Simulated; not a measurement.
# C5H6GeO2 at 3 levels of theory: results, times and hardware

C5H6GeO2 (SMILES O=C1C=CC(=O)[CH]1[GeH3]) has 14 atoms, and is taken here as neutral and with spin multiplicity 1. A run at the CCSD(T)/def2-SVP level (160 basis functions) finished in 1.7 min, on 2 threads of an Intel Xeon at 2.7 GHz. Every run below took under five minutes.

Neighbour distances include: Ge–C 2.00 Å, C–O 1.22 Å, C–C 1.36 to 1.52 Å, Ge–H 1.55 Å. Single points, run with an electronic-structure code. Each run used 2 threads of an Intel Xeon at 2.7 GHz.

| Method | Basis | Energy (hartree) | Correlation energy (hartree) | Wall time | Notes |
| --- | --- | --- | --- | --- | --- |
| MP2 | def2-TZVPP (349 functions) | −2419.52639 | −1.49247 | 29 s | 16 frozen orbitals |
| CCSD(T) | def2-SVP (160 functions) | −2418.69542 | −1.32198 | 1.7 min | 16 frozen orbitals |

No cost ratio is given, since the runs differ in settings.

Another geometry was used too. Neighbour distances include: Ge–C 2.00 Å, C–O 1.21 Å, C–C 1.33 to 1.50 Å, Ge–H 1.49 to 1.50 Å. Single point, run with an electronic-structure code. Settings: def2-SVP (160 functions); no search from other starts. r²SCAN-D4 took 4.5 s on 2 threads of an Intel Xeon at 2.7 GHz. Result: energy −2420.85697 hartree.

The CCSD(T)/def2-SVP run was launched with `dft run input.yaml --threads 2 --pin off --max-ram 5220MiB --events-out events.jsonl --progress --plain --runs-dir runs`.

Each time is the wall time of a single run on a host shared with other jobs, which makes it rough. The program was a development build of December 2026, and later builds may differ in speed. Unless noted, its times include a search for a lower state from other starts. Results belong to these settings; their convergence is not shown here.
